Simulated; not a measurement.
# Mn2O5: results and run times by method

Mn2O5 has 7 atoms, and is taken here with a charge of −1 and with spin multiplicity 2. A run at the RPA@PBE/def2-TZVPD level (296 basis functions) finished in 24 s, on 4 threads of an Arm Neoverse V2, building on an earlier run. Every run below took under a minute.

Neighbour distances: Mn–Mn 2.50 Å, Mn–O 1.63 to 1.84 Å, O–O 1.43 Å. Single points, computed with an electronic-structure code. Settings: unrestricted; no search from other starts. Each run used 4 threads of an Arm Neoverse V2.

| Method | Basis | Energy (hartree) | Correlation energy (hartree) | Wall time | Notes |
| --- | --- | --- | --- | --- | --- |
| BLYP-D4 | def2-TZVPD (296 functions) | −2678.56260 | – | 21 s | started from an earlier run |
| PBE-D4 | def2-TZVPD (296 functions) | −2677.63828 | – | 12 s | started from an earlier run; also forces |
| B97M-V | def2-TZVPD (296 functions) | −2677.74301 | – | 29 s | started from an earlier run |
| r²SCAN-D4 | def2-TZVPD (296 functions) | −2678.21725 | – | 18 s | started from an earlier run |
| HF | STO-3G (61 functions) | −2644.36057 | – | 2.7 s |  |
| HSE06-D4 | def2-TZVPD (296 functions) | −2677.49971 | – | 21 s | started from an earlier run |
| PBE0-D4 | def2-TZVPD (296 functions) | −2677.52857 | – | 25 s | started from an earlier run |
| MP2 | def2-TZVPD (296 functions) | −2675.95369 | −1.99679 | 57 s | 15 frozen orbitals; started from an earlier run |
| RPA@PBE | def2-TZVPD (296 functions) | −2676.93736 | −3.49733 | 24 s | 15 frozen orbitals; started from an earlier run |

No ratio to PBE-D4/def2-TZVPD is drawn for the higher levels, since the runs differ in settings. The highest filled level lies above zero in at least one run, where the extra charge is then held only by the finite basis. ⟨S²⟩ of the unrestricted determinant reaches 6.03, against 0.75 for a pure spin state.

The RPA@PBE/def2-TZVPD run was launched with `dft run in.yaml --threads 4 --pin off --events-out ev --progress --plain --max-ram 4787MiB`.

Each time is the wall time of a single run on a shared host, where other jobs can slow it. The times of the program are those of a development build of December 2026. The results hold for the settings shown, and need not be converged.
